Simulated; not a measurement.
# Timings for CaO: PBEsol and PBE0

The system is a periodic cell of composition CaO. A run at the PBE0 level (64 atoms, 1×1×1 k mesh) took 30 s, on one NVIDIA GB300 GPU and 8 threads of an Arm Neoverse V2. Every run below took under a minute.

Cell: 64 atoms, space group P1, edges of 9.650 Å, angles of 90°, 14.04 Å³ per atom. Single points with forces, populations and analysis of states, run with an electronic-structure code. Settings: plane waves to 420 eV with PAW; a 1×1×1 k mesh; no spin polarisation. Hardware for each run: one NVIDIA GB300 GPU and 8 threads of an Arm Neoverse V2.
- PBEsol (also stress): 5.2 s; gap 2.75 eV, largest force 3.257 eV/Å
- PBE0: 30 s; gap 5.13 eV, largest force 3.519 eV/Å

No ratio is drawn from the two times, since the runs differ in settings. From PBEsol to PBE0 the gap goes from 2.75 to 5.13 eV. The forces show that the atoms are well away from equilibrium.

The PBE0 run was launched with `dft run in.yaml --threads 8 --pin off --max-ram 118750MiB --runs-dir r --events-out ev --progress --plain --backend cuda --devices 0,`.

Times are wall-clock times, each measured once on a host shared with other jobs, which makes it rough. Other jobs may have used the GPU too. The times of the program are those of a development build of December 2026. Gaps are read on the k mesh, which can miss the band edges. Results belong to these settings; their convergence is not shown here.
